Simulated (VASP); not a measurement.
# What PBE and r²SCAN cost for Mg8IF15

The system is a supercell of composition Mg8IF15. A run at the r²SCAN level (24 atoms, 3×3×3 k mesh) needed 16 min in VASP, with 1 MPI rank on an Intel Xeon Platinum 8488C (Sapphire Rapids).

Cell: 24 atoms, edges of 7.089 Å, angles of 60°, 10.49 Å³ per atom. Single points with forces and stress, computed with VASP 6.6.1. Settings: plane waves to 520 eV with PAW (F, I, Mg); a 3×3×3 k mesh; no spin polarisation. Hardware for each run: 1 MPI rank on an Intel Xeon Platinum 8488C (Sapphire Rapids).
- PBE: 5.7 min; gap 5.22 eV, pressure 12.7 GPa, largest force 0.028 eV/Å
- r²SCAN (also field gradients): 16 min; gap 5.98 eV, pressure 7.7 GPa, largest force 0.148 eV/Å

No cost ratio is given, since the runs differ in settings. From PBE to r²SCAN the gap goes from 5.22 to 5.98 eV. The time of r²SCAN includes a first step with PBE, which took 4.3 min.

Each step of the r²SCAN run was launched with `mpirun -np 1 vasp_std > vasp.out`.

Each time is the wall time of a single run on a shared host, where other jobs can slow it. Gaps lie between the cell's highest filled and lowest empty level on the k mesh. The results hold for the settings shown, and need not be converged.
